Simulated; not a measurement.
# What r²SCAN and CCSD(T) cost for AlGeHOCl

AlGeHOCl (SMILES [Cl][AlH][O][Ge]) has 5 atoms, and is taken here as neutral and with spin multiplicity 2. A run at the CCSD(T)/def2-SVP level (87 basis functions) took 27 s, on 1 thread of an Intel Xeon at 2.7 GHz. Every run below took under five minutes.

Neighbour distances: Ge–O 1.79 Å, Al–Cl 2.11 Å, Al–O 1.71 Å, Al–H 1.58 Å. Single points, computed with an electronic-structure code. Settings: unrestricted. Hardware for each run: 1 thread of an Intel Xeon at 2.7 GHz.
- PBE0 (def2-TZVPD, 192 functions; also forces): 65 s; energy −2855.01252 hartree, dipole 1.35 D
- MP2 (def2-TZVPP, 177 functions; 20 frozen orbitals): 35 s; energy −2853.11670 hartree, correlation energy −0.69802 hartree
- CCSD(T) (def2-SVP, 87 functions; 20 frozen orbitals): 27 s; energy −2852.41224 hartree, correlation energy −0.59766 hartree

No ratio to PBE0/def2-TZVPD is drawn for MP2/def2-TZVPP or CCSD(T)/def2-SVP, since the runs differ in settings.

Another geometry was used too. Neighbour distances: Ge–O 1.80 Å, Al–Cl 2.02 Å, Al–O 1.67 Å, Al–H 1.51 Å. Single point, computed with an electronic-structure code. Settings: def2-SVP (87 functions); unrestricted; no search from other starts. r²SCAN-D4 took 6.0 s on 1 thread of an Intel Xeon at 2.7 GHz. Result: energy −2854.92229 hartree.

The CCSD(T)/def2-SVP run was launched with `dft run input.yaml --threads 1 --pin off --max-ram 2610MiB --events-out events.jsonl --progress --plain --runs-dir runs`.

Each time is the wall time of a single run on a host shared with other jobs, which makes it rough. The times of the program are those of a development build of December 2026. Unless noted, its times include a search for a lower state from other starts. Results belong to these settings; their convergence is not shown here.
